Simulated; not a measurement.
# C2H5BGa at 2 levels of theory: results, times and hardware

C2H5BGa (SMILES [CH2]B[CH2].[Ga]) has 9 atoms, and is taken here as neutral and with spin multiplicity 2. A run at the r²SCAN-D4/def2-SVP level (99 basis functions) finished in 3.3 s, on 2 threads of an Arm Neoverse V2. Every run below took under ten seconds.

Neighbour distances: B–C 1.51 Å, C–H 1.09 Å, B–H 1.18 Å. No bond of normal length joins C2H5B and Ga, which come within 2.50 Å. Single points, run with an electronic-structure code. Settings: unrestricted. Each run used 2 threads of an Arm Neoverse V2.
- r²SCAN-D4 (def2-SVP, 99 functions; no search from other starts): 3.3 s; energy −2028.45715 hartree
- HF (STO-3G, 38 functions): 4.5 s; energy −2003.00278 hartree

No ratio is drawn from the two times, since the runs differ in settings. ⟨S²⟩ of the unrestricted determinant reaches 1.48, against 0.75 for a pure spin state.

The r²SCAN-D4/def2-SVP run was launched with `dft run input.yaml --threads 2 --pin off --max-ram 4350MiB --events-out events.jsonl --progress --plain --runs-dir runs`.

Times are wall-clock times, each measured once on a host shared with other jobs, which makes it rough. The times of the program are those of a development build of December 2026. Unless noted, its times include a search for a lower state from other starts. The results hold for the settings shown, and need not be converged.
